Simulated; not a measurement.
How long does HSE06 take for CaIn31O47?

The system is a supercell of composition CaIn31O47 with a charge of −1 per cell. A run at the HSE06 level (79 atoms, 1×1×1 k mesh) took 2.5 min, on 8 threads of an Arm Neoverse V2, building on an earlier run. Every run below took under five minutes.

Cell: 79 atoms, edges of 10.289 Å, angles of 90°, 13.79 Å³ per atom. Single points with forces, run with an electronic-structure code. Settings: no spin polarisation. Each one ran with 8 threads of an Arm Neoverse V2.

Method  Basis                         k mesh         Gap (eV)  Largest force (eV/Å)  Wall time  Notes
PBE     PAW (an earlier set), 420 eV  2×2×2 shifted  1.06      0.239                 1.7 min    started from an earlier run; also populations and analysis of states
r²SCAN  PAW (an earlier set), 500 eV  1×1×1          2.14      0.267                 22 s
HSE06   PAW (an earlier set), 420 eV  1×1×1          2.31      0.351                 2.5 min    started from an earlier run; also populations and analysis of states

No ratio to PBE is drawn for r²SCAN or HSE06, since the runs differ in settings. At one k point in this cell, the results of HSE06 may be off.

The HSE06 run was launched with:
    dft run input.yaml --threads 8 --pin off --max-ram 19783MiB --backend cpu --events-out ev --progress --plain --runs-dir out

Times are wall-clock times, each measured once on a host shared with other jobs, which makes it rough. The times of the program are those of a development build of December 2026. Gaps lie between the cell's highest filled and lowest empty level on the k mesh. The results hold for the settings shown, and need not be converged.
